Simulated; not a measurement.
The cost of calculations on GaAlSi2H3

GaAlSi2H3 has 7 atoms, and is taken here with a charge of +1 and with spin multiplicity 1. A run at the r²SCAN-D4/def2-SVP level (101 basis functions) finished in 1.6 s, on 1 thread of an AMD EPYC 9R45 (Zen 5). Every run below took under ten seconds.

Neighbour distances include: Ga–Si 2.88 Å, Si–Si 2.36 Å, Al–Si 2.45 to 2.52 Å, Si–H 1.50 Å. Single points, run with an electronic-structure code. Hardware for each run: 1 thread of an AMD EPYC 9R45 (Zen 5).

Method     Basis                     Energy (hartree)  HOMO–LUMO gap (eV)  Wall time  Notes
r²SCAN-D4  def2-SVP (101 functions)  −2747.13897       1.60                1.6 s      no search from other starts
HF         STO-3G (48 functions)     −2712.47397       –                   1.4 s

No ratio is drawn from the two times, since the runs differ in settings.

The r²SCAN-D4/def2-SVP run was launched with:
    dft run input.yaml --threads 1 --pin off --max-ram 2610MiB --events-out events.jsonl --progress --plain --runs-dir runs

Each time is the wall time of a single run on a shared host, where other jobs can slow it. The program was a development build of December 2026, and later builds may differ in speed. Unless noted, its times include a search for a lower state from other starts. Results belong to these settings; their convergence is not shown here.
